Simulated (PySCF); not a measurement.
# C5H5OS at 2 levels of theory: results, times and hardware

C5H5OS (SMILES Cc1csc([O-])c1) has 12 atoms, and is taken here with a charge of −1 and with spin multiplicity 1. A TDDFT calculation at the PBE0/def2-SVPD level (190 basis functions) finished in 32 s in PySCF, on 1 thread of an Arm Neoverse V1. Every run below took under a minute.

Neighbour distances: C–S 1.74 to 1.87 Å, C–O 1.23 Å, C–C 1.36 to 1.50 Å, C–H 1.07 to 1.09 Å. TDDFT calculations with polarisability, run with PySCF 2.14.0 (with in-house routines). Settings: def2-SVPD (190 functions); density fitting. Each one ran with 1 thread of an Arm Neoverse V1.

| Method | Lowest singlet excitation (eV) | HOMO–LUMO gap (eV) | Wall time | Notes |
| --- | --- | --- | --- | --- |
| BP86 | 3.74 | 3.70 | 19 s | 3 singlets and 5 triplets; Tamm–Dancoff; continuum solvent, acetone |
| PBE0 | 3.29 | 4.22 | 32 s | 6 singlets and 2 triplets; also fields on a grid |

No ratio is drawn from the two times, since the runs differ in settings.

Each time is the wall time of a single run on a host shared with other jobs, which makes it rough. Results belong to these settings; their convergence is not shown here.
